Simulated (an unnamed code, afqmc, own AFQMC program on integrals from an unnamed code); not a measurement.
# Timings for HfCl2: PBE, CCSDT(Q) and more

HfCl2 has 3 atoms, and is taken here as neutral and with spin multiplicity 1. A run at the CCSDT(Q)/def2-SVP level (68 basis functions) needed 28 s in the unnamed code, on one NVIDIA H100 GPU and 2 threads of an AMD EPYC 7R13 (Zen 3).

Neighbour distances: Hf–Cl 2.36 Å. Single points, run with the unnamed code. Settings: def2-SVP (68 functions); core potential.

| Method | Energy (hartree) | Correlation energy (hartree) | Wall time | Hardware | Notes |
| --- | --- | --- | --- | --- | --- |
| PBE | −967.84727 | – | 18 s | 1 thread, AMD EPYC 7R13 (Zen 3) | unrestricted |
| r²SCAN | −968.17273 | – | 36 s | 1 thread, AMD EPYC 7R13 (Zen 3) | unrestricted; also forces |
| HF | −966.30059 | – | 2.0 s | 1 thread, AMD EPYC 7R13 (Zen 3) | unrestricted |
| B3LYP | −968.25344 | – | 8.5 s | 1 thread, AMD EPYC 7R13 (Zen 3) | unrestricted |
| ωB97M-V | −968.09283 | – | 36 s | 1 thread, AMD EPYC 7R13 (Zen 3) | unrestricted; also forces |
| ωB97X-V | −968.03865 | – | 32 s | 1 thread, AMD EPYC 7R13 (Zen 3) | unrestricted |
| B2PLYP | −967.73977 | – | 8.5 s | 1 thread, AMD EPYC 7R13 (Zen 3) | 14 frozen orbitals; unrestricted |
| RPA@PBE | −966.80922 | −0.54701 | 14 s | 1 thread, AMD EPYC 7R13 (Zen 3) | 14 frozen orbitals; unrestricted |
| CCSD(T) | −966.66102 | −0.37521 | 6.5 s | 1 thread, AMD EPYC 7R13 (Zen 3) | 14 frozen orbitals; also forces |
| CCSDT(Q) | −966.66136 | −0.36076 | 28 s | 1 × NVIDIA H100 + 2 threads, AMD EPYC 7R13 (Zen 3) | 14 frozen orbitals; unrestricted |

No ratio to PBE is drawn for the higher levels, because of different hardware or settings or searches for a lower state. ⟨S²⟩ of the unrestricted determinant reaches 0.83, against 0.00 for a pure spin state. The T1 diagnostic reaches 0.066, so coupled cluster is less dependable here than usual.

Another geometry was used too. Neighbour distances: Hf–Cl 2.33 Å. Single point, run with afqmc (an in-house AFQMC program). Settings: def2-TZVP (114 functions); unrestricted; 18 correlated electrons; integrals made beforehand; AFQMC/CISD (phaseless, with the CISD trial state; statistical error 0.31 millihartree). Result: energy −967.12330 hartree.

Neighbour distances at the start: Hf–Cl 2.24 Å. Geometry optimisation, run with the unnamed code. Settings: def2-SVP (68 functions); core potential. PBE0 took 5.5 s on one NVIDIA H100 GPU and 1 thread of an AMD EPYC 7R13 (Zen 3). Result: energy −967.88528 hartree, dipole 0.82 D.

The CCSDT(Q)/def2-SVP run was launched with `dft run in.yaml --threads 2 --pin off --events-out ev --progress --plain --max-ram 23808MiB --backend cuda --devices 0, --max-vram 18GiB`.

Times are wall-clock times, each measured once on a host shared with other jobs, which makes it rough. Other jobs may have used the GPU too. The times of the unnamed code are those of a development build of December 2026. Unless noted, its times include a search for a lower state from other starts. Results belong to these settings; their convergence is not shown here.
